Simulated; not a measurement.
# NaN: results and run times by method

NaN has 2 atoms, and is taken here with a charge of +1 and with spin multiplicity 4, which need not be its ground state. A run at the CCSD(T)/def2-QZVPP level (115 basis functions) finished in 1.4 s, on 4 threads of an Arm Neoverse V2. Every run below took under ten seconds.

Neighbour distances: Na–N 2.68 Å. Single points, run with an electronic-structure code. Settings: def2-QZVPP (115 functions); unrestricted.

| Method | Energy (hartree) | Correlation energy (hartree) | Wall time | Hardware | Notes |
| --- | --- | --- | --- | --- | --- |
| BLYP | −216.68701 | – | 2.0 s | 1 thread, Arm Neoverse V2 |  |
| PBE | −216.51203 | – | 1.8 s | 1 thread, Arm Neoverse V2 |  |
| B97M-V | −216.65733 | – | 6.0 s | 1 thread, Arm Neoverse V2 |  |
| r²SCAN | −216.65098 | – | 3.5 s | 1 thread, Arm Neoverse V2 |  |
| HF | −216.08512 | – | 0.61 s | 1 thread, Arm Neoverse V2 |  |
| B3LYP | −216.71115 | – | 2.2 s | 1 thread, Arm Neoverse V2 |  |
| PBE0 | −216.53931 | – | 2.0 s | 1 thread, Arm Neoverse V2 |  |
| ωB97M-V | −216.67487 | – | 7.0 s | 1 thread, Arm Neoverse V2 |  |
| B2PLYP | −216.55181 | – | 2.7 s | 1 thread, Arm Neoverse V2 | 6 frozen orbitals |
| CCSD(T) | −216.20567 | −0.12054 | 1.4 s | 4 threads, Arm Neoverse V2 | 6 frozen orbitals |

No ratio to PBE is drawn for the higher levels, because of different hardware or searches for a lower state.

The CCSD(T) run was launched with `dft run in.yaml --threads 4 --pin off --events-out ev --progress --plain --max-ram 9574MiB`.

Each time is the wall time of a single run on a host shared with other jobs, which makes it rough. The program was a development build of December 2026, and later builds may differ in speed. Unless noted, its times include a search for a lower state from other starts. The results hold for the settings shown, and need not be converged.
